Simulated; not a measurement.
# What r²SCAN and CCSD(T) cost for C4H3N3

C4H3N3 (SMILES N#Cn1ccnc1) has 10 atoms, and is taken here as neutral and with spin multiplicity 1. A run at the CCSD(T)/def2-SVP level (113 basis functions) finished in 19 s, on 2 threads of an Arm Neoverse V2. Every run below took under a minute.

Neighbour distances: C–N 1.16 to 1.40 Å, C–C 1.37 Å, C–H 1.09 Å. Single points, computed with an electronic-structure code. Each run used 2 threads of an Arm Neoverse V2.

| Method | Basis | Energy (hartree) | Correlation energy (hartree) | Wall time | Notes |
| --- | --- | --- | --- | --- | --- |
| MP2 | def2-TZVPP (259 functions) | −317.83802 | −1.19878 | 8.7 s | 7 frozen orbitals |
| CCSD(T) | def2-SVP (113 functions) | −317.33169 | −1.05212 | 19 s | 7 frozen orbitals |

No ratio is drawn from the two times, since the runs differ in settings.

Another geometry was used too. Neighbour distances: C–N 1.14 to 1.38 Å, C–C 1.36 Å, C–H 1.07 Å. Single point, computed with an electronic-structure code. Settings: def2-SVP (113 functions); no search from other starts. r²SCAN-D4 took 2.6 s on 2 threads of an Arm Neoverse V2. Result: energy −318.02163 hartree, HOMO–LUMO gap 5.02 eV.

The CCSD(T)/def2-SVP run was launched with `dft run input.yaml --threads 2 --pin off --max-ram 5220MiB --events-out events.jsonl --progress --plain --runs-dir runs`.

Each time is the wall time of a single run on a host shared with other jobs, which makes it rough. The times of the program are those of a development build of December 2026. Unless noted, its times include a search for a lower state from other starts. The results hold for the settings shown, and need not be converged.
